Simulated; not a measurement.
# B23AsO36 at 3 levels of theory: results, times and hardware

The system is a supercell of composition B23AsO36. A run at the HSE06 level (60 atoms, 1×1×1 shifted k mesh) needed 53 s, on 8 threads of an Arm Neoverse V2, building on an earlier run. Every run below took under a minute.

Cell: 60 atoms, edges of 11.257, 11.257 and 9.429 Å, angles of 131.3°, 131.3° and 84°, 9.13 Å³ per atom. Single points with forces, computed with an electronic-structure code. Settings: a 1×1×1 shifted k mesh; no spin polarisation. Hardware for each run: 8 threads of an Arm Neoverse V2.

| Method | Basis | Gap (eV) | Largest force (eV/Å) | Wall time | Notes |
| --- | --- | --- | --- | --- | --- |
| PBEsol | PAW (an earlier set), 420 eV | 4.83 | 0.014 | 2.6 s | started from an earlier run |
| r²SCAN | PAW (an earlier set), 500 eV | 5.46 | 0.558 | 8.5 s |  |
| HSE06 | PAW (an earlier set), 420 eV | 6.37 | 0.769 | 53 s | started from an earlier run; also populations and analysis of states |

No ratio to PBEsol is drawn for r²SCAN or HSE06, since the runs differ in settings. From PBEsol to HSE06 the gap goes from 4.83 to 6.37 eV.

The HSE06 run was launched with `dft run input.yaml --threads 8 --pin off --max-ram 19783MiB --backend cpu --events-out ev --progress --plain --runs-dir out`.

Each time is the wall time of a single run on a host shared with other jobs, which makes it rough. The times of the program are those of a development build of December 2026. Gaps lie between the cell's highest filled and lowest empty level on the k mesh. The 1×1×1 mesh is coarse, and a denser one would cost more. Results belong to these settings; their convergence is not shown here.
